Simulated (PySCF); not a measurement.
# The cost of calculations on CH7B3N4

CH7B3N4 (SMILES C=NB1NBNBN1) has 15 atoms, and is taken here as neutral and with spin multiplicity 1. An NMR calculation at the PBE0/pcSseg-1 level (171 basis functions) needed 50 s in PySCF, on 1 thread of an Arm Neoverse N1. Every run below took under a minute.

Neighbour distances include: C–N 1.26 Å, B–N 1.42 to 1.44 Å, N–H 1.01 Å, C–H 1.11 Å. NMR calculations, run with PySCF 2.14.0 (with in-house routines). Settings: pcSseg-1 (171 functions); density fitting. Hardware for each run: 1 thread of an Arm Neoverse N1.

| Method | Mean C shielding (ppm) | Mean H shielding (ppm) | HOMO–LUMO gap (eV) | Wall time | Notes |
| --- | --- | --- | --- | --- | --- |
| PBE0 | 23.3 | 25.56 | 6.30 | 50 s | also field gradients and fields on a grid |
| WP04 | 14.6 | 26.32 | 5.25 | 37 s |  |

No ratio is drawn from the two times, since the runs differ in settings.

Each time is the wall time of a single run on a host shared with other jobs, which makes it rough. Results belong to these settings; their convergence is not shown here.
